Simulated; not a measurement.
# C5H16BNSi: results and run times by method

C5H16BNSi (SMILES BN(CC)[Si](C)(C)C) has 24 atoms, and is taken here as neutral and with spin multiplicity 1. A run at the CCSD(T)/def2-TZVPP level (483 basis functions) needed 38 s, on one NVIDIA H100 GPU and 4 threads of an AMD EPYC 7R13 (Zen 3). Every run below took under a minute.

Neighbour distances include: Si–N 1.77 Å, Si–C 1.87 Å, C–N 1.46 Å, B–N 1.39 Å. Single points, computed with an electronic-structure code. Each run used one NVIDIA H100 GPU and 4 threads of an AMD EPYC 7R13 (Zen 3).

| Method | Basis | Energy (hartree) | Correlation energy (hartree) | HOMO–LUMO gap (eV) | Dipole (D) | Wall time | Notes |
| --- | --- | --- | --- | --- | --- | --- | --- |
| BLYP-D4 | def2-TZVPP (483 functions) | −569.33856 | – | 5.35 | – | 4.3 s |  |
| revPBE-D4 | def2-TZVPP (483 functions) | −569.36937 | – | 5.40 | – | 3.1 s |  |
| B97M-V | def2-TZVPP (483 functions) | −569.40508 | – | 5.89 | – | 3.9 s |  |
| r²SCAN-D4 | def2-TZVPP (483 functions) | −569.26970 | – | 5.89 | 1.85 | 3.9 s | also forces |
| CAM-B3LYP-D4 | def2-TZVPP (483 functions) | −569.32986 | – | 9.87 | – | 4.8 s |  |
| HSE06-D4 | def2-TZVPP (483 functions) | −568.98368 | – | 6.72 | – | 7.0 s |  |
| PBE0-D4 | def2-TZVPP (483 functions) | −569.00969 | – | 7.49 | – | 5.5 s |  |
| PBE-QIDH | def2-TZVPP (483 functions) | −568.87475 | – | – | – | 7.5 s | 12 frozen orbitals |
| MP2 | def2-QZVPP (949 functions) | −568.36659 | −1.41530 | – | – | 7.5 s | 12 frozen orbitals |
| RPA@PBE | def2-TZVPP (483 functions) | −569.11657 | −2.27014 | – | – | 3.7 s | 12 frozen orbitals |
| CCSD(T) | def2-TZVPP (483 functions) | −568.40358 | −1.47487 | – | – | 38 s | 12 frozen orbitals |

No ratio to BLYP-D4/def2-TZVPP is drawn for the higher levels, because of different settings or a GPU on a shared host.

The CCSD(T)/def2-TZVPP run was launched with `dft run in.yaml --threads 4 --pin off --events-out ev --progress --plain --max-ram 66560MiB --backend cuda --devices 0, --max-vram 37GiB`.

Times are wall-clock times, each measured once on a shared host, where other jobs can slow it. Other jobs may have used the GPU too. The program was a development build of December 2026, and later builds may differ in speed. Unless noted, its times include a search for a lower state from other starts. Results belong to these settings; their convergence is not shown here.
